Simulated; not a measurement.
# C2H5FO2Si at 8 levels of theory: results, times and hardware

C2H5FO2Si has 11 atoms, and is taken here as neutral and with spin multiplicity 1. A run at the CCSD(T)/def2-TZVPP level (267 basis functions) took 4.4 min, on 4 threads of an Arm Neoverse V1. Every run below took under five minutes.

Neighbour distances include: Si–O 1.63 to 1.68 Å, Si–C 1.87 to 2.27 Å, C–F 1.37 Å, C–O 1.41 Å. Single points, computed with an electronic-structure code. Each one ran with 4 threads of an Arm Neoverse V1.

| Method | Basis | Energy (hartree) | Correlation energy (hartree) | HOMO–LUMO gap (eV) | Dipole (D) | Wall time | Notes |
| --- | --- | --- | --- | --- | --- | --- | --- |
| PBE-D4 | def2-TZVPP (267 functions) | −618.74051 | – | 6.56 | 2.82 | 2.9 s | also forces |
| r²SCAN-D4 | def2-TZVPP (267 functions) | −619.05696 | – | 7.45 | 2.91 | 5.5 s | also forces |
| B3LYP-D4 | def2-TZVPP (267 functions) | −619.27344 | – | 8.31 | 2.95 | 5.5 s | also forces |
| PBE0-D4 | def2-TZVPP (267 functions) | −618.77649 | – | 8.88 | – | 3.1 s |  |
| ωB97X-V | def2-TZVPP (267 functions) | −619.09022 | – | 13.21 | – | 8.5 s |  |
| B2PLYP | def2-TZVPP (267 functions) | −618.90135 | – | – | – | 6.0 s | 10 frozen orbitals |
| MP2 | def2-QZVPP (505 functions) | −618.26814 | −1.26115 | – | – | 26 s | 10 frozen orbitals |
| CCSD(T) | def2-TZVPP (267 functions) | −618.22094 | −1.23835 | – | – | 4.4 min | 10 frozen orbitals |

On like hardware and at like settings, r²SCAN-D4/def2-TZVPP took about 1.9 times as long as PBE-D4/def2-TZVPP, and B3LYP-D4/def2-TZVPP about 1.9 times. No ratio to PBE-D4/def2-TZVPP is drawn for the other higher levels, since the runs differ in settings.

The CCSD(T)/def2-TZVPP run was launched with `dft run in.yaml --threads 4 --pin off --events-out ev --progress --plain --max-ram 10444MiB`.

Times are wall-clock times, each measured once on a shared host, where other jobs can slow it. The times of the program are those of a development build of December 2026. Unless noted, its times include a search for a lower state from other starts. The results hold for the settings shown, and need not be converged.
